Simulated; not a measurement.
# What r²SCAN and CCSD(T) cost for C5H2ClN3

C5H2ClN3 (SMILES N#Cc1cnc(Cl)cn1) has 11 atoms, and is taken here as neutral and with spin multiplicity 1. A run at the CCSD(T)/def2-SVP level (140 basis functions) finished in 42 s, on 2 threads of an Intel Xeon at 2.7 GHz. Every run below took under a minute.

Neighbour distances: C–Cl 1.74 Å, C–N 1.16 to 1.34 Å, C–C 1.41 to 1.44 Å, C–H 1.09 Å. Single points, run with an electronic-structure code. Each run used 2 threads of an Intel Xeon at 2.7 GHz.
- PBE0 (def2-SVPD, 203 functions; also forces): 9.0 s; energy −815.21139 hartree, HOMO–LUMO gap 5.59 eV, dipole 2.88 D
- MP2 (def2-TZVPP, 318 functions; 13 frozen orbitals): 22 s; energy −814.98426 hartree, correlation energy −1.52543 hartree
- CCSD(T) (def2-SVP, 140 functions; 13 frozen orbitals): 42 s; energy −814.21765 hartree, correlation energy −1.32033 hartree

No ratio to PBE0/def2-SVPD is drawn for MP2/def2-TZVPP or CCSD(T)/def2-SVP, since the runs differ in settings.

Another geometry was used too. Neighbour distances: C–Cl 1.71 Å, C–N 1.14 to 1.34 Å, C–C 1.40 to 1.42 Å, C–H 1.08 Å. Single point, computed with an electronic-structure code. Settings: def2-SVP (140 functions); no search from other starts. r²SCAN-D4 took 2.8 s on 2 threads of an Intel Xeon at 2.7 GHz. Result: energy −815.51920 hartree, HOMO–LUMO gap 3.72 eV.

The CCSD(T)/def2-SVP run was launched with `dft run input.yaml --threads 2 --pin off --max-ram 5220MiB --events-out events.jsonl --progress --plain --runs-dir runs`.

Each time is the wall time of a single run on a host shared with other jobs, which makes it rough. The program was a development build of December 2026, and later builds may differ in speed. Unless noted, its times include a search for a lower state from other starts. Results belong to these settings; their convergence is not shown here.
